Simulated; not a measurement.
Timings for AlSiN2: r²SCAN, CCSD(T) and more

AlSiN2 (SMILES [N]=[Si]=[N][Al]) has 4 atoms, and is taken here as neutral and with spin multiplicity 2. A run at the CCSD(T)/def2-SVP level (64 basis functions) needed 39 s, on 1 thread of an AMD EPYC (Zen 3). Every run below took under five minutes.

Neighbour distances: Si–N 1.60 to 1.64 Å, Al–N 1.80 Å. Single points, run with an electronic-structure code. Settings: unrestricted. Hardware for each run: 1 thread of an AMD EPYC (Zen 3).

Method   Basis                       Energy (hartree)  Correlation energy (hartree)  Wall time  Notes
MP2      def2-TZVPP (146 functions)  −640.23645        −0.52182                      2.8 min    12 frozen orbitals
CCSD(T)  def2-SVP (64 functions)     −639.85272        −0.46970                      39 s       12 frozen orbitals

No ratio is drawn from the two times, since the runs differ in settings.

Another geometry was used too. Neighbour distances: Si–N 1.58 to 1.63 Å, Al–N 1.74 Å. Single point, computed with an electronic-structure code. Settings: def2-TZVPD (160 functions); unrestricted. PBE0 took 34 s on 1 thread of an Arm Neoverse V1. Result: energy −641.00796 hartree.

Another geometry was used too. Neighbour distances: Si–N 1.59 to 1.64 Å, Al–N 1.75 Å. Single point, computed with an electronic-structure code. Settings: def2-SVP (64 functions); unrestricted; no search from other starts. r²SCAN-D4 took 13 s on 1 thread of an AMD EPYC (Zen 3). Result: energy −640.94200 hartree.

The CCSD(T)/def2-SVP run was launched with:
    dft run input.yaml --threads 1 --pin off --max-ram 2610MiB --events-out events.jsonl --progress --plain --runs-dir runs

Each time is the wall time of a single run on a host shared with other jobs, which makes it rough. The program was a development build of December 2026, and later builds may differ in speed. Unless noted, its times include a search for a lower state from other starts. The results hold for the settings shown, and need not be converged.
